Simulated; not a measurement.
# Timings for YH3O3: PBE, PBE0 and more

YH3O3 has 7 atoms, and is taken here as neutral and with spin multiplicity 3, which need not be its ground state. A run at the PBE0-D4/def2-TZVP level (151 basis functions) needed 6.5 s, on 4 threads of an Intel Xeon Platinum 8375C (Ice Lake).

Neighbour distances: Y–O 2.00 to 2.29 Å, O–O 1.46 Å, Y–H 2.01 Å, O–H 0.96 to 0.97 Å. Single points, computed with an electronic-structure code. Settings: def2-TZVP (151 functions); unrestricted; no search from other starts; core potential. Each one ran with 4 threads of an Intel Xeon Platinum 8375C (Ice Lake).
- PBE-D4 (started from an earlier run): 3.2 s; energy −265.56326 hartree
- r²SCAN-D4 (started from an earlier run): 6.0 s; energy −265.68978 hartree
- PBE0-D4: 6.5 s; energy −265.51983 hartree

No ratio to PBE-D4 is drawn for r²SCAN-D4 or PBE0-D4, because of different settings or a start from an earlier run.

The PBE0-D4 run was launched with `dft run in.yaml --threads 4 --pin off --events-out ev --progress --plain --max-ram 3916MiB`.

Times are wall-clock times, each measured once on a shared host, where other jobs can slow it. The times of the program are those of a development build of December 2026. The results hold for the settings shown, and need not be converged.
